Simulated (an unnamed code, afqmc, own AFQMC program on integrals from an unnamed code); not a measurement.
# Timings for C4H3S: PBE, CCSD(T) and more

C4H3S (SMILES [c]1ccsc1) has 8 atoms, and is taken here as neutral and with spin multiplicity 2. A run at the CCSD(T)/def2-TZVPP level (208 basis functions) needed 3.5 min in the unnamed code, on 4 threads of an Arm Neoverse V2.

Neighbour distances: C–S 1.71 to 1.72 Å, C–C 1.34 to 1.40 Å, C–H 1.08 Å. Single points, run with the unnamed code. Settings: unrestricted. Each one ran with 4 threads of an Arm Neoverse V2.

| Method | Basis | Energy (hartree) | Correlation energy (hartree) | Dipole (D) | Wall time | Notes |
| --- | --- | --- | --- | --- | --- | --- |
| LDA | def2-TZVPP (208 functions) | −549.59992 | – | – | 1.7 s |  |
| revPBE-D4 | def2-TZVPP (208 functions) | −552.30695 | – | – | 2.6 s |  |
| B97M-V | def2-TZVPP (208 functions) | −552.29694 | – | – | 12 s |  |
| r²SCAN-D4 | def2-TZVPP (208 functions) | −552.27938 | – | 0.56 | 7.0 s | also forces |
| HSE06-D4 | def2-TZVPP (208 functions) | −552.05597 | – | – | 4.9 s |  |
| PBE0-D4 | def2-TZVPP (208 functions) | −552.07233 | – | – | 4.2 s |  |
| ωB97X-V | def2-TZVPP (208 functions) | −552.27777 | – | – | 10 s |  |
| B2PLYP | def2-TZVPP (208 functions) | −552.12450 | – | – | 6.0 s | 9 frozen orbitals |
| MP2 | def2-QZVPP (388 functions) | −551.54813 | −0.80067 | – | 47 s | 9 frozen orbitals |
| RPA@PBE | def2-TZVPP (208 functions) | −551.91970 | −1.24646 | – | 7.5 s | 9 frozen orbitals |
| CCSD(T) | def2-TZVPP (208 functions) | −551.56746 | −0.83764 | – | 3.5 min | 9 frozen orbitals |

No ratio to LDA/def2-TZVPP is drawn for the higher levels, because of different settings or searches for a lower state. ⟨S²⟩ of the unrestricted determinant reaches 1.09, against 0.75 for a pure spin state.

Another geometry was used too. Neighbour distances: C–S 1.72 to 1.74 Å, C–C 1.35 to 1.41 Å, C–H 1.09 Å. Single points, computed with the unnamed code. Settings: unrestricted. Hardware for each run: one NVIDIA H100 GPU and 1 thread of an AMD EPYC 7R13 (Zen 3).

| Method | Basis | Energy (hartree) | Correlation energy (hartree) | Wall time | Notes |
| --- | --- | --- | --- | --- | --- |
| PBE | def2-TZVP (179 functions) | −552.02208 | – | 5.5 s |  |
| r²SCAN | def2-TZVP (179 functions) | −552.27607 | – | 6.5 s |  |
| PBE0 | def2-TZVP (179 functions) | −552.06409 | – | 9.5 s |  |
| B2PLYP | def2-TZVP (179 functions) | −552.11990 | – | 11 s | 9 frozen orbitals |
| CCSD(T) | def2-TZVPP (208 functions) | −551.56755 | −0.83824 | 31 s | 9 frozen orbitals |

No ratio to PBE/def2-TZVP is drawn for the higher levels, because of different settings or searches for a lower state. ⟨S²⟩ of the unrestricted determinant reaches 1.13, against 0.75 for a pure spin state.

The geometry is the same as just above. Single point, computed with afqmc (an in-house AFQMC program). Settings: def2-SVP (89 functions); unrestricted; 25 correlated electrons; integrals made beforehand. AFQMC/CISD (phaseless, with the CISD trial state; statistical error 0.86 millihartree) result: energy −551.10365 hartree.

The CCSD(T)/def2-TZVPP (CPU) run was launched with `dft run in.yaml --threads 4 --pin off --events-out ev --progress --plain --max-ram 10444MiB`.

Times are wall-clock times, each measured once on a shared host, where other jobs can slow it. Other jobs may have used the GPU too. The unnamed code was a development build of December 2026, and later builds may differ in speed. Unless noted, its times include a search for a lower state from other starts. Results belong to these settings; their convergence is not shown here.
